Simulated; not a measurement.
# Timings for HfSn3Te8: PBE, r²SCAN and more

The system is a crystal of composition HfSn3Te8. A run at the r²SCAN level (12 atoms, 6×6×6 k mesh) took 5.7 min, on 4 threads of an Intel Xeon Platinum 8488C (Sapphire Rapids).

Cell: 12 atoms, space group C2/m, edges of 8.227, 8.227 and 10.177 Å, angles of 127.2°, 127.2° and 60.2°, 35.62 Å³ per atom. Single points with forces, stress, bands on a path, DOS and populations, run with an electronic-structure code. Settings: a 6×6×6 k mesh; no spin polarisation. Each run used 4 threads of an Intel Xeon Platinum 8488C (Sapphire Rapids).

| Method | Basis | Gap (eV) | Pressure (GPa) | Largest force (eV/Å) | Wall time | Notes |
| --- | --- | --- | --- | --- | --- | --- |
| PBE | PAW, 420 eV | none | 0.0 | 0.001 | 3.6 min | also fields on a grid |
| PBEsol | PAW, 420 eV | none | −2.2 | 0.220 | 3.5 min |  |
| r²SCAN | PAW, 500 eV | none | −0.9 | 0.302 | 5.7 min | also fields on a grid |

No ratio to PBE is drawn for r²SCAN, since the runs differ in settings.

The r²SCAN run was launched with `dft run input.yaml --threads 4 --pin off --max-ram 8192MiB --backend cpu --events-out ev --progress --plain --runs-dir out`.

Times are wall-clock times, each measured once on a shared host, where other jobs can slow it. The times of the program are those of a development build of December 2026. Results belong to these settings; their convergence is not shown here.
